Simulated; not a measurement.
# The cost of calculations on Si12CN16

The system is a supercell of composition Si12CN16 with a charge of +1 per cell. A run at the HSE06 level (29 atoms, 1×1×1 shifted k mesh) needed 16 s, on 8 threads of an Intel Xeon Platinum 8488C (Sapphire Rapids), building on an earlier run.

Cell: 29 atoms, edges of 7.663, 7.663 and 5.852 Å, angles of 90°, 90° and 120°, 10.26 Å³ per atom. Single points with forces, computed with an electronic-structure code. Settings: a 1×1×1 shifted k mesh; spin-polarised; total moment held. Each one ran with 8 threads of an Intel Xeon Platinum 8488C (Sapphire Rapids).
- LDA (plane waves to 420 eV with PAW (an earlier set)): 1.7 s; gap 1.20 eV, largest force 0.414 eV/Å, net moment 1.00 μB
- PBE (plane waves to 550 eV with PAW (an earlier set)): 2.3 s; gap 1.66 eV, largest force 0.016 eV/Å, net moment 1.00 μB
- r²SCAN (plane waves to 500 eV with PAW (an earlier set)): 4.9 s; gap 2.65 eV, largest force 0.157 eV/Å, net moment 1.00 μB
- HSE06 (plane waves to 420 eV with PAW (an earlier set); started from an earlier run; also populations, field gradients and analysis of states): 16 s; gap 3.47 eV, largest force 0.372 eV/Å, net moment 1.00 μB

No ratio to PBE is drawn for r²SCAN or HSE06, since the runs differ in settings. The gap is 2.27 eV wider with HSE06 than with LDA.

The HSE06 run was launched with `dft run input.yaml --threads 8 --pin off --max-ram 18841MiB --backend cpu --events-out ev --progress --plain --runs-dir out`.

Times are wall-clock times, each measured once on a shared host, where other jobs can slow it. The times of the program are those of a development build of December 2026. With spin, its times can include a search for a lower state. Gaps lie between the cell's highest filled and lowest empty level on the k mesh. The 1×1×1 mesh is coarse, and a denser one would cost more. The results hold for the settings shown, and need not be converged.
